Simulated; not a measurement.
# C4H10P2Si at 3 levels of theory: results, times and hardware

C4H10P2Si (SMILES C=CC=C[SiH](P)P) has 17 atoms, and is taken here as neutral and with spin multiplicity 1. A run at the CCSD(T)/def2-SVP level (160 basis functions) needed 39 s, on 4 threads of an Arm Neoverse V1.

Neighbour distances include: Si–P 2.29 Å, Si–C 1.87 Å, C–C 1.35 to 1.45 Å, P–H 1.44 Å. Single points, computed with an electronic-structure code. Hardware for each run: 4 threads of an Arm Neoverse V1.

| Method | Basis | Energy (hartree) | Correlation energy (hartree) | Wall time | Notes |
| --- | --- | --- | --- | --- | --- |
| MP2 | def2-TZVPP (390 functions) | −1128.84315 | −1.08179 | 17 s | 19 frozen orbitals |
| CCSD(T) | def2-SVP (160 functions) | −1128.25615 | −1.00433 | 39 s | 19 frozen orbitals |

No ratio is drawn from the two times, since the runs differ in settings.

Another geometry was used too. Neighbour distances include: Si–P 2.26 Å, Si–C 1.88 Å, C–C 1.33 to 1.44 Å, P–H 1.38 Å. Single point, computed with an electronic-structure code. Settings: def2-SVP (160 functions); no search from other starts. r²SCAN-D4 took 2.5 s on 4 threads of an Arm Neoverse V1. Result: energy −1130.01594 hartree.

The CCSD(T)/def2-SVP run was launched with `dft run input.yaml --threads 4 --pin off --max-ram 7830MiB --events-out events.jsonl --progress --plain --runs-dir runs`.

Each time is the wall time of a single run on a shared host, where other jobs can slow it. The times of the program are those of a development build of December 2026. Unless noted, its times include a search for a lower state from other starts. Results belong to these settings; their convergence is not shown here.
